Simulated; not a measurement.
# MgGaNO at 3 levels of theory: results, times and hardware

MgGaNO has 4 atoms, and is taken here as neutral and with spin multiplicity 1. A run at the PBE0/def2-TZVPD level (166 basis functions) needed 5.1 s, on 1 thread of an Intel Xeon 6975P-C (Granite Rapids). Every run below took under ten seconds.

Neighbour distances include: Ga–O 1.91 Å, Ga–N 1.89 Å, Mg–O 1.86 Å, Mg–N 1.84 Å. Single points, run with an electronic-structure code. Each run used 1 thread of an Intel Xeon 6975P-C (Granite Rapids).

| Method | Basis | Energy (hartree) | Wall time | Notes |
| --- | --- | --- | --- | --- |
| r²SCAN-D4 | def2-SVP (78 functions) | −2254.29070 | 2.0 s | no search from other starts |
| HF | STO-3G (37 functions) | −2225.44583 | 0.48 s |  |

No cost ratio is given, since the runs differ in settings.

Another geometry was used too. Neighbour distances include: Ga–O 2.12 Å, Ga–N 2.02 Å, Mg–O 2.03 Å, Mg–N 2.04 Å. Single point, computed with an electronic-structure code. Settings: def2-TZVPD (166 functions). PBE0 took 5.1 s on 1 thread of an Intel Xeon 6975P-C (Granite Rapids). Result: energy −2254.36139 hartree.

The PBE0/def2-TZVPD run was launched with `dft run input.yaml --threads 1 --pin off --max-ram 2610MiB --events-out events.jsonl --progress --plain --runs-dir runs`.

Each time is the wall time of a single run on a shared host, where other jobs can slow it. The program was a development build of December 2026, and later builds may differ in speed. Unless noted, its times include a search for a lower state from other starts. The results hold for the settings shown, and need not be converged.
